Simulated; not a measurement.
# Timings for AlH2Te: PBE, CCSD(T) and more

AlH2Te (SMILES [AlH][TeH]) has 4 atoms, and is taken here as neutral and with spin multiplicity 2. A run at the CCSD(T)/def2-TZVPP level (120 basis functions) finished in 32 s, on 2 threads of an Arm Neoverse V2. Every run below took under a minute.

Neighbour distances: Al–Te 2.54 Å, Te–H 1.66 Å, Al–H 1.60 Å. Single points, computed with an electronic-structure code. Settings: def2-TZVPP (120 functions); unrestricted; core potential. Each run used 2 threads of an Arm Neoverse V2.
- PBE-D4: 1.6 s; energy −511.50275 hartree
- r²SCAN-D4: 4.2 s; energy −511.72478 hartree
- B3LYP-D4: 2.4 s; energy −511.76585 hartree
- PBE0-D4: 2.4 s; energy −511.54460 hartree
- ωB97M-V: 9.0 s; energy −511.58894 hartree
- CCSD(T) (9 frozen orbitals): 32 s; energy −510.62387 hartree, correlation energy −0.53320 hartree

No ratio to PBE-D4 is drawn for the higher levels, because of different settings or searches for a lower state.

The CCSD(T) run was launched with `dft run in.yaml --threads 2 --pin off --events-out ev --progress --plain --max-ram 4352MiB`.

Each time is the wall time of a single run on a host shared with other jobs, which makes it rough. The program was a development build of December 2026, and later builds may differ in speed. Unless noted, its times include a search for a lower state from other starts. Results belong to these settings; their convergence is not shown here.
